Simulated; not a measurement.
# Timings for CH7BFNOSi: PBE, CCSD(T) and more

CH7BFNOSi (SMILES C[Si](N)(F)BO) has 13 atoms, and is taken here as neutral and with spin multiplicity 1. A run at the CCSD(T)/def2-TZVPP level (295 basis functions) needed 4.6 s, on one NVIDIA H100 GPU and 2 threads of an AMD EPYC 7R13 (Zen 3).

Neighbour distances include: Si–F 1.62 Å, Si–N 1.70 Å, Si–C 1.86 Å, B–Si 2.03 Å. Single points, run with an electronic-structure code. Each run used one NVIDIA H100 GPU and 2 threads of an AMD EPYC 7R13 (Zen 3).

| Method | Basis | Energy (hartree) | Correlation energy (hartree) | HOMO–LUMO gap (eV) | Dipole (D) | Wall time | Notes |
| --- | --- | --- | --- | --- | --- | --- | --- |
| PBE-D4 | def2-TZVPP (295 functions) | −586.28497 | – | 4.18 | 2.17 | 1.8 s | also forces |
| r²SCAN-D4 | def2-TZVPP (295 functions) | −586.59705 | – | 4.76 | 2.15 | 2.0 s | also forces |
| B3LYP-D4 | def2-TZVPP (295 functions) | −586.81964 | – | 6.13 | 2.17 | 2.1 s | also forces |
| PBE0-D4 | def2-TZVPP (295 functions) | −586.33125 | – | 6.56 | – | 1.6 s |  |
| ωB97X-V | def2-TZVPP (295 functions) | −586.63360 | – | 11.17 | – | 2.5 s |  |
| B2PLYP | def2-TZVPP (295 functions) | −586.44547 | – | – | – | 2.1 s | 10 frozen orbitals |
| MP2 | def2-QZVPP (565 functions) | −585.81727 | −1.18299 | – | – | 4.0 s | 10 frozen orbitals |
| CCSD(T) | def2-TZVPP (295 functions) | −585.78811 | −1.17745 | – | – | 4.6 s | 10 frozen orbitals |

No ratio to PBE-D4/def2-TZVPP is drawn for the higher levels, because of different settings or a GPU on a shared host.

The CCSD(T)/def2-TZVPP run was launched with `dft run in.yaml --threads 2 --pin off --events-out ev --progress --plain --max-ram 22528MiB --backend cuda --devices 0, --max-vram 18GiB`.

Each time is the wall time of a single run on a host shared with other jobs, which makes it rough. Other jobs may have used the GPU too. The times of the program are those of a development build of December 2026. Unless noted, its times include a search for a lower state from other starts. The results hold for the settings shown, and need not be converged.
